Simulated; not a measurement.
# How long does CCSD(T) take for C3H8BF3S?

C3H8BF3S (SMILES C[S+]([BH2-]F)CC(F)F) has 16 atoms, and is taken here as neutral and with spin multiplicity 1. A run at the CCSD(T)/def2-SVP level (156 basis functions) needed 65 s, on 4 threads of an Arm Neoverse V1.

Neighbour distances include: C–S 1.82 Å, B–S 2.15 Å, C–F 1.36 Å, B–F 1.38 Å. Single points, run with an electronic-structure code. Each one ran with 4 threads of an Arm Neoverse V1.

| Method | Basis | Energy (hartree) | Correlation energy (hartree) | Wall time | Notes |
| --- | --- | --- | --- | --- | --- |
| MP2 | def2-TZVPP (371 functions) | −840.58960 | −1.56125 | 12 s | 12 frozen orbitals |
| CCSD(T) | def2-SVP (156 functions) | −839.66073 | −1.30815 | 65 s | 12 frozen orbitals |

No cost ratio is given, since the runs differ in settings.

Another geometry was used too. Neighbour distances include: C–S 1.82 to 1.83 Å, B–S 2.10 Å, C–F 1.35 to 1.36 Å, B–F 1.37 Å. Single point, run with an electronic-structure code. Settings: def2-SVP (156 functions); no search from other starts. r²SCAN-D4 took 2.2 s on 4 threads of an Arm Neoverse V1. Result: energy −841.03501 hartree.

The CCSD(T)/def2-SVP run was launched with `dft run input.yaml --threads 4 --pin off --max-ram 7830MiB --events-out events.jsonl --progress --plain --runs-dir runs`.

Times are wall-clock times, each measured once on a shared host, where other jobs can slow it. The program was a development build of December 2026, and later builds may differ in speed. Unless noted, its times include a search for a lower state from other starts. The results hold for the settings shown, and need not be converged.
